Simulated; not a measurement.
# How long does PBE0 take for MnNCl4?

MnNCl4 has 6 atoms, and is taken here with a charge of −1 and with spin multiplicity 2. A run at the PBE0-D4/def2-TZVPD level (269 basis functions) took 34 s, on 4 threads of an Arm Neoverse V1. Every run below took under a minute.

Neighbour distances: Mn–Cl 2.36 Å, Mn–N 1.48 Å. Single points, computed with an electronic-structure code. Settings: def2-TZVPD (269 functions); unrestricted; no search from other starts. Hardware for each run: 4 threads of an Arm Neoverse V1.
- PBE-D4 (started from an earlier run): 10 s; energy −3045.86014 hartree
- r²SCAN-D4 (started from an earlier run): 27 s; energy −3046.69944 hartree
- PBE0-D4: 34 s; energy −3045.92845 hartree

No ratio to PBE-D4 is drawn for r²SCAN-D4 or PBE0-D4, because of different settings or a start from an earlier run. ⟨S²⟩ of the unrestricted determinant reaches 1.31, against 0.75 for a pure spin state.

The PBE0-D4 run was launched with `dft run in.yaml --threads 4 --pin off --events-out ev --progress --plain --max-ram 8704MiB`.

Each time is the wall time of a single run on a host shared with other jobs, which makes it rough. The program was a development build of December 2026, and later builds may differ in speed. Results belong to these settings; their convergence is not shown here.
